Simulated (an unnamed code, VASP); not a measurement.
# How long does r²SCAN take for CBi?

The system is a crystal of composition CBi. A relaxation of cell and atoms at the r²SCAN level (2 atoms, 6×6×6 k mesh) took 13 s in the unnamed code, on 1 thread of an Arm Neoverse V1.

Starting cell: 2 atoms, space group Fm-3m, edges of 3.937 Å, angles of 60°, 21.58 Å³ per atom. Relaxation of cell and atoms, computed with the unnamed code. Settings: plane waves to 500 eV with PAW; a 6×6×6 k mesh; no spin polarisation. r²SCAN took 13 s on 1 thread of an Arm Neoverse V1. Result: relaxed volume 16.69 Å³/atom, no gap.

Starting cell: 2 atoms, edges of 3.715 Å, angles of 59.6°, 17.96 Å³ per atom. Relaxation of cell and atoms, computed with VASP 6.6.1. Settings: plane waves to 600 eV with PAW (Bi_d, C); a 6×6×6 k mesh; no spin polarisation; PBE. Result: relaxed volume 16.97 Å³/atom, no gap.

A busy host probably lengthened the run of PBE.

The r²SCAN run was launched with `dft run input.yaml --threads 1 --pin off --max-ram 2560MiB --backend cpu --events-out ev --progress --plain --runs-dir out`.

Times are wall-clock times, each measured once on a shared host, where other jobs can slow it. The unnamed code was a development build of December 2026, and later builds may differ in speed. The results hold for the settings shown, and need not be converged.
